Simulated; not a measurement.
The cost of calculations on CH5LiNSi

CH5LiNSi has 9 atoms, and is taken here with a charge of +1 and with spin multiplicity 1. A run at the CCSD(T)/def2-TZVPP level (193 basis functions) needed 51 s, on 2 threads of an Arm Neoverse V2. Every run below took under a minute.

Neighbour distances include: Si–N 1.96 Å, Si–C 1.71 Å, Li–Si 2.51 Å, N–H 1.02 Å. Single points, computed with an electronic-structure code. Settings: def2-TZVPP (193 functions). Each one ran with 2 threads of an Arm Neoverse V2.

Method     Energy (hartree)  Correlation energy (hartree)  HOMO–LUMO gap (eV)  Wall time  Notes
PBE-D4     −392.40724        –                             –                   2.5 s
r²SCAN-D4  −392.61076        –                             –                   4.8 s
B3LYP-D4   −392.73818        –                             –                   3.1 s
PBE0-D4    −392.44580        –                             4.89                3.0 s
ωB97M-V    −392.62148        –                             –                   11 s
CCSD(T)    −392.04322        −0.59795                      –                   51 s       7 frozen orbitals

At the same numerical settings on the same kind of machine, r²SCAN-D4 took about 2.0 times as long as PBE-D4, ωB97M-V about 4.3 times and CCSD(T) about 21 times.

The CCSD(T) run was launched with:
    dft run in.yaml --threads 2 --pin off --events-out ev --progress --plain --max-ram 4352MiB

Each time is the wall time of a single run on a host shared with other jobs, which makes it rough. The times of the program are those of a development build of December 2026. Unless noted, its times include a search for a lower state from other starts. Results belong to these settings; their convergence is not shown here.
